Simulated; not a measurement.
# GaAlSi2H3Cl: results and run times by method

GaAlSi2H3Cl (SMILES [Cl][Al]1[SiH]=[SiH][GaH]1) has 8 atoms, and is taken here as neutral and with spin multiplicity 1. A run at the CCSD(T)/def2-SVP level (119 basis functions) took 12 s, on 2 threads of an Intel Xeon Platinum 8259CL (Cascade Lake). Every run below took under a minute.

Neighbour distances include: Ga–Si 2.41 Å, Ga–Al 2.50 Å, Al–Cl 2.13 Å, Si–Si 2.22 Å. Single points, computed with an electronic-structure code. Each one ran with 2 threads of an Intel Xeon Platinum 8259CL (Cascade Lake).
- PBE0 (def2-TZVPD, 256 functions; also forces): 27 s; energy −3207.59879 hartree, HOMO–LUMO gap 3.83 eV, dipole 1.64 D
- MP2 (def2-TZVPP, 258 functions; 29 frozen orbitals): 16 s; energy −3205.05780 hartree, correlation energy −0.71009 hartree
- CCSD(T) (def2-SVP, 119 functions; 29 frozen orbitals): 12 s; energy −3204.30419 hartree, correlation energy −0.64727 hartree

No ratio to PBE0/def2-TZVPD is drawn for MP2/def2-TZVPP or CCSD(T)/def2-SVP, since the runs differ in settings.

The CCSD(T)/def2-SVP run was launched with `dft run input.yaml --threads 2 --pin off --max-ram 4350MiB --events-out events.jsonl --progress --plain --runs-dir runs`.

Times are wall-clock times, each measured once on a shared host, where other jobs can slow it. The times of the program are those of a development build of December 2026. Unless noted, its times include a search for a lower state from other starts. The results hold for the settings shown, and need not be converged.
